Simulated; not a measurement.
# Si9H15: results and run times by method

Si9H15 has 24 atoms, and is taken here as neutral and with spin multiplicity 2. A run at the PBE0-D4/def2-TZVP level (423 basis functions) took 85 s, on 4 threads of an Arm Neoverse V1, building on an earlier run. Every run below took under five minutes.

Neighbour distances: Si–Si 2.17 to 2.36 Å, Si–H 1.50 Å. Single points, run with an electronic-structure code. Settings: def2-TZVP (423 functions); unrestricted; no search from other starts; started from an earlier run. Each one ran with 4 threads of an Arm Neoverse V1.
- PBE-D4 (also forces): 26 s; energy −2613.15506 hartree, dipole 0.44 D
- r²SCAN-D4: 2.0 min; energy −2614.24785 hartree
- PBE0-D4: 85 s; energy −2613.41271 hartree

No ratio to PBE-D4 is drawn for r²SCAN-D4 or PBE0-D4, since the runs differ in settings.

The PBE0-D4 run was launched with `dft run in.yaml --threads 4 --pin off --events-out ev --progress --plain --max-ram 6963MiB`.

Each time is the wall time of a single run on a host shared with other jobs, which makes it rough. The program was a development build of December 2026, and later builds may differ in speed. Results belong to these settings; their convergence is not shown here.
